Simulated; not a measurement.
How long does CCSD(T) take for CH5F2NOSi?

CH5F2NOSi (SMILES OC(F)(F)N[SiH3]) has 11 atoms, and is taken here as neutral and with spin multiplicity 1. A run at the CCSD(T)/def2-TZVPP level (267 basis functions) needed 2.0 min, on 4 threads of an Intel Xeon Platinum 8559C (Emerald Rapids). Every run below took under five minutes.

Neighbour distances include: Si–N 1.74 Å, C–F 1.36 to 1.38 Å, C–O 1.36 Å, C–N 1.38 Å. Single points, computed with an electronic-structure code. Each one ran with 4 threads of an Intel Xeon Platinum 8559C (Emerald Rapids).

Method     Basis                       Energy (hartree)  Correlation energy (hartree)  HOMO–LUMO gap (eV)  Dipole (D)  Wall time  Notes
PBE-D4     def2-TZVPP (267 functions)  −659.95089        –                             6.09                1.32        1.6 s      also forces
r²SCAN-D4  def2-TZVPP (267 functions)  −660.28567        –                             6.93                1.35        2.3 s      also forces
PBE0-D4    def2-TZVPP (267 functions)  −659.98510        –                             8.41                –           1.9 s
ωB97M-V    def2-TZVPP (267 functions)  −660.35389        –                             12.32               1.33        6.0 s      also forces
ωB97X-V    def2-TZVPP (267 functions)  −660.31605        –                             12.83               –           4.3 s
B2PLYP     def2-TZVPP (267 functions)  −660.12758        –                             –                   –           3.3 s      10 frozen orbitals
MP2        def2-QZVPP (505 functions)  −659.47557        −1.33173                      –                   –           15 s       10 frozen orbitals
CCSD(T)    def2-TZVPP (267 functions)  −659.41987        −1.30151                      –                   –           2.0 min    10 frozen orbitals

At the same numerical settings on the same kind of machine, r²SCAN-D4/def2-TZVPP took about 1.5 times as long as PBE-D4/def2-TZVPP, and ωB97M-V/def2-TZVPP about 3.9 times. No ratio to PBE-D4/def2-TZVPP is drawn for the other higher levels, since the runs differ in settings.

The CCSD(T)/def2-TZVPP run was launched with:
    dft run in.yaml --threads 4 --pin off --events-out ev --progress --plain --max-ram 10444MiB

Each time is the wall time of a single run on a host shared with other jobs, which makes it rough. The times of the program are those of a development build of December 2026. Unless noted, its times include a search for a lower state from other starts. The results hold for the settings shown, and need not be converged.
